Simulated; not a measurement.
# Timings for CaSi63C63: PBE, HSE06 and more

The system is a supercell of composition CaSi63C63 with a charge of +2 per cell. A run at the HSE06 level (127 atoms, 1×1×1 shifted k mesh) needed 93 s, on one NVIDIA H100 GPU and 4 threads of an AMD EPYC 7R13 (Zen 3), building on an earlier run.

Cell: 127 atoms, edges of 12.388 Å, angles of 60°, 10.58 Å³ per atom. Single points with forces, computed with an electronic-structure code. Settings: no spin polarisation. Each one ran with one NVIDIA H100 GPU and 4 threads of an AMD EPYC 7R13 (Zen 3).

| Method | Basis | k mesh | Gap (eV) | Largest force (eV/Å) | Wall time | Notes |
| --- | --- | --- | --- | --- | --- | --- |
| PBE | PAW (an earlier set), 420 eV | 2×2×2 shifted | 0.09 | 0.194 | 17 s | started from an earlier run; also populations and analysis of states |
| r²SCAN | PAW (an earlier set), 500 eV | 2×2×2 shifted | 0.09 | 0.190 | 11 s |  |
| HSE06 | PAW (an earlier set), 420 eV | 1×1×1 shifted | – | 0.285 | 93 s | started from an earlier run; also populations and analysis of states |

No ratio to PBE is drawn for r²SCAN or HSE06, since the runs differ in settings. At one k point in this cell, the results of HSE06 may be off.

Each time is the wall time of a single run on a shared host, where other jobs can slow it. Other jobs may have used the GPU too. The program was a development build of December 2026, and later builds may differ in speed. Gaps lie between the cell's highest filled and lowest empty level on the k mesh. The results hold for the settings shown, and need not be converged.
